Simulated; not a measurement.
# Cd4O4: results and run times by method

Cd4O4 has 8 atoms, and is taken here as neutral and with spin multiplicity 1. A run at the RPA@PBE/def2-TZVP level (284 basis functions) needed 22 s, on 4 threads of an Arm Neoverse V1, building on an earlier run. Every run below took under a minute.

Neighbour distances: Cd–Cd 3.14 Å, Cd–O 2.00 Å. Single points, run with an electronic-structure code. Settings: no search from other starts. Each run used 4 threads of an Arm Neoverse V1.

| Method | Basis | Energy (hartree) | Correlation energy (hartree) | HOMO–LUMO gap (eV) | Wall time | Notes |
| --- | --- | --- | --- | --- | --- | --- |
| PBE-D4 | def2-TZVP (284 functions) | −971.83772 | – | 2.17 | 6.5 s | core potential; started from an earlier run; also forces |
| r²SCAN-D4 | def2-TZVP (284 functions) | −972.19925 | – | 2.58 | 11 s | core potential; started from an earlier run |
| HF | STO-3G (128 functions) | −21941.91675 | – | 11.70 | 5.5 s |  |
| PBE0-D4 | def2-TZVP (284 functions) | −971.74362 | – | 4.45 | 10 s | core potential; started from an earlier run |
| r²SCAN0-D4 | def2-TZVP (284 functions) | −971.96364 | – | 4.73 | 16 s | core potential; started from an earlier run |
| r²SCANh-D4 | def2-TZVP (284 functions) | −972.10296 | – | 3.43 | 16 s | core potential; started from an earlier run |
| MP2 | def2-TZVP (284 functions) | −970.01594 | −3.06765 | – | 14 s | 4 frozen orbitals; core potential; started from an earlier run |
| RPA@PBE | def2-TZVP (284 functions) | −970.88466 | −4.11305 | – | 22 s | 4 frozen orbitals; core potential; started from an earlier run |

No ratio to PBE-D4/def2-TZVP is drawn for the higher levels, since the runs differ in settings.

The RPA@PBE/def2-TZVP run was launched with `dft run in.yaml --threads 4 --pin off --events-out ev --progress --plain --max-ram 4787MiB`.

Times are wall-clock times, each measured once on a shared host, where other jobs can slow it. The times of the program are those of a development build of December 2026. Results belong to these settings; their convergence is not shown here.
